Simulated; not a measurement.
What HF and r²SCAN cost for BGeAsH6O

BGeAsH6O has 10 atoms, and is taken here as neutral and with spin multiplicity 1. A run at the r²SCAN-D4/def2-SVP level (122 basis functions) needed 6.6 s, on 2 threads of an AMD EPYC (Zen 3). Every run below took under ten seconds.

Neighbour distances include: Ge–As 2.45 Å, B–O 1.33 Å, As–H 1.50 to 1.52 Å, Ge–H 1.63 Å. No bond of normal length joins GeAsH3 and BH3O, which come within 2.41 Å. Single points, run with an electronic-structure code. Each one ran with 2 threads of an AMD EPYC (Zen 3).

Method     Basis                     Energy (hartree)  Wall time  Notes
r²SCAN-D4  def2-SVP (122 functions)  −4415.87899       6.6 s      no search from other starts
HF         STO-3G (52 functions)     −4362.73416       2.0 s

No ratio is drawn from the two times, since the runs differ in settings.

The r²SCAN-D4/def2-SVP run was launched with:
    dft run input.yaml --threads 2 --pin off --max-ram 4350MiB --events-out events.jsonl --progress --plain --runs-dir runs

Each time is the wall time of a single run on a shared host, where other jobs can slow it. The times of the program are those of a development build of December 2026. Unless noted, its times include a search for a lower state from other starts. The results hold for the settings shown, and need not be converged.
